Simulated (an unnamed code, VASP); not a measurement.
# What PBE and HSE06 cost for Sn24CO48

The system is a supercell of composition Sn24CO48. A run at the HSE06 level (73 atoms, 1×1×1 k mesh) finished in 2.0 min in the unnamed code, on 8 threads of an Arm Neoverse V1.

Cell: 73 atoms, edges of 9.655, 9.655 and 9.714 Å, angles of 90°, 12.40 Å³ per atom. Single points with forces, run with the unnamed code. Settings: no spin polarisation. Each run used 8 threads of an Arm Neoverse V1.

| Method | Basis | k mesh | Gap (eV) | Largest force (eV/Å) | Wall time |
| --- | --- | --- | --- | --- | --- |
| PBE | PAW (an earlier set), 420 eV | 1×1×1 shifted | 1.08 | 0.148 | 15 s |
| r²SCAN | PAW (an earlier set), 500 eV | 1×1×1 | 2.25 | 0.244 | 14 s |
| HSE06 | PAW (an earlier set), 420 eV | 1×1×1 | 2.64 | 0.425 | 2.0 min |

No ratio to PBE is drawn for r²SCAN or HSE06, since the runs differ in settings. At one k point in this cell, the results of HSE06 may be off.

The cell is the same as above. Single points with forces and stress, run with VASP 6.6.1. Settings: a 1×1×1 k mesh; no spin polarisation.

| Method | Basis | Gap (eV) | Pressure (GPa) | Largest force (eV/Å) | Hardware |
| --- | --- | --- | --- | --- | --- |
| PBE | PAW (C, O, Sn_d), 520 eV | 2.06 | 5.0 | 0.170 | 1 MPI rank, Intel Xeon |
| r²SCAN | PAW (C, O, Sn_d), 580 eV | 2.24 | −2.0 | 0.400 | 1 × NVIDIA H100 + 1 MPI rank, AMD EPYC 7R13 (Zen 3) |

The HSE06 run was launched with `dft run input.yaml --threads 8 --pin off --max-ram 19783MiB --backend cpu --events-out ev --progress --plain --runs-dir out`.

Each time is the wall time of a single run on a shared host, where other jobs can slow it. The times of the unnamed code are those of a development build of December 2026. Gaps lie between the cell's highest filled and lowest empty level on the k mesh. Results belong to these settings; their convergence is not shown here.
